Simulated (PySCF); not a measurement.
# Timings for C4H7N3OSi: ωB97X-D and PBE0

C4H7N3OSi (SMILES CC(=O)c1n[nH]nc1[SiH3]) has 16 atoms, and is taken here as neutral and with spin multiplicity 1. An NMR calculation at the PBE0/pcSseg-1 level (195 basis functions) took 38 s in PySCF, on 1 thread of an Arm Neoverse V2. Every run below took under a minute.

Neighbour distances include: Si–C 1.88 Å, C–O 1.22 Å, N–N 1.31 to 1.32 Å, C–N 1.32 to 1.33 Å. NMR calculations, computed with PySCF 2.14.0 (with in-house routines). Settings: density fitting. Each run used 1 thread of an Arm Neoverse V2.

| Method | Basis | Mean C shielding (ppm) | Mean H shielding (ppm) | HOMO–LUMO gap (eV) | Wall time | Notes |
| --- | --- | --- | --- | --- | --- | --- |
| PBE0 | pcSseg-1 (195 functions) | 52.3 | 26.92 | 6.07 | 38 s | also field gradients and fields on a grid |
| ωB97X-D | 6-31G (99 functions) | 72.3 | 28.33 | 9.73 | 17 s | continuum solvent, benzene |

No cost ratio is given, since the runs differ in settings.

Each time is the wall time of a single run on a shared host, where other jobs can slow it. The results hold for the settings shown, and need not be converged.
